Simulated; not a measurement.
# C10H22O: results and run times by method

C10H22O has 33 atoms, and is taken here with a charge of −1 and with spin multiplicity 2. A run at the PBE0-D4/def2-TZVP level (473 basis functions) needed 73 s, on 4 threads of an Arm Neoverse V2. Every run below took under five minutes.

Neighbour distances: C–O 1.40 Å, C–C 1.52 to 1.53 Å, O–H 0.96 Å, C–H 1.10 to 1.11 Å. Single points, run with an electronic-structure code. Settings: def2-TZVP (473 functions); unrestricted; no search from other starts. Each run used 4 threads of an Arm Neoverse V2.

| Method | Energy (hartree) | Wall time | Notes |
| --- | --- | --- | --- |
| PBE-D4 | −469.02716 | 19 s | started from an earlier run |
| PBE0-D4 | −469.08836 | 73 s |  |
| r²SCAN0-D4 | −469.31015 | 96 s | started from an earlier run |

No ratio to PBE-D4 is drawn for PBE0-D4 or r²SCAN0-D4, because of different settings or a start from an earlier run. The highest filled level lies above zero in at least one run, where the extra charge is then held only by the finite basis.

The PBE0-D4 run was launched with `dft run in.yaml --threads 4 --pin off --events-out ev --progress --plain --max-ram 6963MiB`.

Times are wall-clock times, each measured once on a host shared with other jobs, which makes it rough. The times of the program are those of a development build of December 2026. Results belong to these settings; their convergence is not shown here.
